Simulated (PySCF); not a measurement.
# CH6F3NSi2: results and run times by method

CH6F3NSi2 (SMILES N[SiH2][SiH2]C(F)(F)F) has 13 atoms, and is taken here as neutral and with spin multiplicity 1. A TDDFT calculation at the PBE0/def2-SVPD level (205 basis functions) needed 34 s in PySCF, on 1 thread of an Arm Neoverse V1. Every run below took under a minute.

Neighbour distances include: Si–Si 2.31 Å, Si–N 1.72 Å, Si–C 1.94 Å, C–F 1.35 Å. TDDFT calculations with polarisability, computed with PySCF 2.14.0 (with in-house routines). Settings: def2-SVPD (205 functions); density fitting. Each run used 1 thread of an Arm Neoverse V1.

| Method | Lowest singlet excitation (eV) | HOMO–LUMO gap (eV) | Wall time | Notes |
| --- | --- | --- | --- | --- |
| PW91 | 4.69 | 4.61 | 29 s | 1 singlet and 2 triplets |
| PBE0 | 5.44 | 6.81 | 34 s | 6 singlets and 2 triplets; also fields on a grid |

No cost ratio is given, since the runs differ in settings.

Each time is the wall time of a single run on a host shared with other jobs, which makes it rough. Results belong to these settings; their convergence is not shown here.
